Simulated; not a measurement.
# How long does CCSD(T) take for C5H9GaO?

C5H9GaO has 16 atoms, and is taken here as neutral and with spin multiplicity 1. A run at the CCSD(T)/def2-SVP level (161 basis functions) finished in 2.9 min, on 2 threads of an Intel Xeon at 2.5 GHz (Skylake/Cascade Lake).

Neighbour distances include: Ga–O 2.30 Å, Ga–C 1.98 to 2.01 Å, C–O 1.41 to 1.45 Å, C–C 1.21 to 1.45 Å. Single points, computed with an electronic-structure code. Each one ran with 2 threads of an Intel Xeon at 2.5 GHz (Skylake/Cascade Lake).

| Method | Basis | Energy (hartree) | Correlation energy (hartree) | Wall time | Notes |
| --- | --- | --- | --- | --- | --- |
| MP2 | def2-TZVPP (360 functions) | −2193.97974 | −1.29388 | 54 s | 15 frozen orbitals |
| CCSD(T) | def2-SVP (161 functions) | −2193.29824 | −1.16610 | 2.9 min | 15 frozen orbitals |

No cost ratio is given, since the runs differ in settings.

Another geometry was used too. Neighbour distances include: Ga–O 2.11 Å, Ga–C 2.01 to 2.06 Å, C–O 1.41 to 1.47 Å, C–C 1.20 to 1.44 Å. Single point, computed with an electronic-structure code. Settings: def2-SVP (161 functions); no search from other starts. r²SCAN-D4 took 7.8 s on 2 threads of an Intel Xeon at 2.5 GHz (Skylake/Cascade Lake). Result: energy −2195.29326 hartree, HOMO–LUMO gap 4.97 eV.

The CCSD(T)/def2-SVP run was launched with `dft run input.yaml --threads 2 --pin off --max-ram 5220MiB --events-out events.jsonl --progress --plain --runs-dir runs`.

Each time is the wall time of a single run on a shared host, where other jobs can slow it. The times of the program are those of a development build of December 2026. Unless noted, its times include a search for a lower state from other starts. The results hold for the settings shown, and need not be converged.
